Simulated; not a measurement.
What PBE and CCSD(T) cost for Au2Ag

Au2Ag has 3 atoms, and is taken here with a charge of −1 and with spin multiplicity 1. A run at the CCSD(T)/def2-TZVPD level (126 basis functions) took 8.5 s, on 4 threads of an Arm Neoverse V2, building on an earlier run.

Neighbour distances: Au–Ag 2.62 Å. Single points, computed with an electronic-structure code. Settings: def2-TZVPD (126 functions); core potential; started from an earlier run. Each one ran with 4 threads of an Arm Neoverse V2.

Method     Energy (hartree)  Correlation energy (hartree)  HOMO–LUMO gap (eV)  Wall time  Notes
PBE-D4     −418.72353        –                             2.51                1.1 s      no search from other starts
r²SCAN-D4  −418.78244        –                             2.82                2.5 s      no search from other starts
HF         −415.79836        –                             6.90                0.70 s     no search from other starts
B3LYP-D4   −418.78150        –                             3.45                1.4 s      no search from other starts
HSE06-D4   −418.59523        –                             3.08                1.6 s      no search from other starts
PBE0-D4    −418.59638        –                             3.78                1.9 s
B2PLYP     −418.08148        –                             –                   2.8 s      no frozen orbitals; no search from other starts
RPA@PBE    −417.50007        −1.76726                      –                   2.9 s      no frozen orbitals; no search from other starts
CCSD(T)    −417.12822        −1.32986                      –                   8.5 s      no frozen orbitals; no search from other starts

No ratio to PBE-D4 is drawn for the higher levels, because of different settings or a start from an earlier run.

The CCSD(T) run was launched with:
    dft run in.yaml --threads 4 --pin off --events-out ev --progress --plain --max-ram 3916MiB

Each time is the wall time of a single run on a shared host, where other jobs can slow it. The program was a development build of December 2026, and later builds may differ in speed. Unless noted, its times include a search for a lower state from other starts. The results hold for the settings shown, and need not be converged.
